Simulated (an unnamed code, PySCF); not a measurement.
How long does CCSD(T) take for C5H7BCl2?

C5H7BCl2 (SMILES C=C(C)C=CB(Cl)Cl) has 15 atoms, and is taken here as neutral and with spin multiplicity 1. A run at the CCSD(T)/def2-SVP level (155 basis functions) took 45 s in the unnamed code, on 4 threads of an Arm Neoverse V1.

Neighbour distances: B–Cl 1.77 Å, C–C 1.36 to 1.51 Å, B–C 1.54 Å, C–H 1.10 to 1.11 Å. Single points, run with the unnamed code. Hardware for each run: 4 threads of an Arm Neoverse V1.

Method   Basis                       Energy (hartree)  Correlation energy (hartree)  Wall time  Notes
MP2      def2-TZVPP (368 functions)  −1138.55397       −1.28677                      14 s       16 frozen orbitals
CCSD(T)  def2-SVP (155 functions)    −1137.85293       −1.13231                      45 s       16 frozen orbitals

No ratio is drawn from the two times, since the runs differ in settings.

Another geometry was used too. Neighbour distances: B–Cl 1.73 Å, C–C 1.34 to 1.50 Å, B–C 1.54 Å, C–H 1.08 to 1.09 Å. NMR calculation with field gradients, run with PySCF 2.14.0 (with in-house routines). Settings: pcSseg-1 (185 functions); density fitting; LC-ωPBE on 1 thread of an Arm Neoverse N1. Result: mean C shielding 66.1 ppm, mean H shielding 27.19 ppm, HOMO–LUMO gap 9.49 eV.

Another geometry was used too. Neighbour distances: B–Cl 1.73 Å, C–C 1.34 to 1.50 Å, B–C 1.55 Å, C–H 1.08 to 1.09 Å. Single point, run with the unnamed code. Settings: def2-SVP (155 functions); no search from other starts. r²SCAN-D4 took 2.3 s on 4 threads of an Arm Neoverse V1. Result: energy −1139.40907 hartree.

The CCSD(T)/def2-SVP run was launched with:
    dft run input.yaml --threads 4 --pin off --max-ram 7830MiB --events-out events.jsonl --progress --plain --runs-dir runs

Each time is the wall time of a single run on a shared host, where other jobs can slow it. The times of the unnamed code are those of a development build of December 2026. Unless noted, its times include a search for a lower state from other starts. Results belong to these settings; their convergence is not shown here.
